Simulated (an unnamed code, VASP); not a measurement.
Ta9 at 2 levels of theory: results, times and hardware

The system is a slab of composition Ta9. A run at the r²SCAN level (9 atoms, 10×10×1 k mesh) took 22 min in VASP, with 1 MPI rank on an Intel Xeon.

Starting cell: 9 atoms, edges of 3.310, 3.310 and 29.240 Å, angles of 90°. Relaxation of the atoms, computed with the unnamed code. Settings: plane waves to 420 eV with PAW; a 10×10×1 k mesh; no spin polarisation; PBEsol. Result: no gap.

Another structure of this composition: 9 atoms, edges of 3.305, 3.305 and 29.218 Å, angles of 90°. Single point with forces and stress, computed with VASP 6.6.1. Settings: plane waves to 440 eV with PAW (Ta_pv); a 10×10×1 k mesh; no spin polarisation. r²SCAN took 22 min with 1 MPI rank on an Intel Xeon. Result: no gap, largest force 1.467 eV/Å.

The forces show that the atoms are well away from equilibrium. The time of r²SCAN includes a first step with PBE, which took 8.9 min.

Each step of the r²SCAN run was launched with:
    mpirun -np 1 vasp_std > vasp.out

Times are wall-clock times, each measured once on a host shared with other jobs, which makes it rough. The unnamed code was a development build of December 2026. The results hold for the settings shown, and need not be converged.
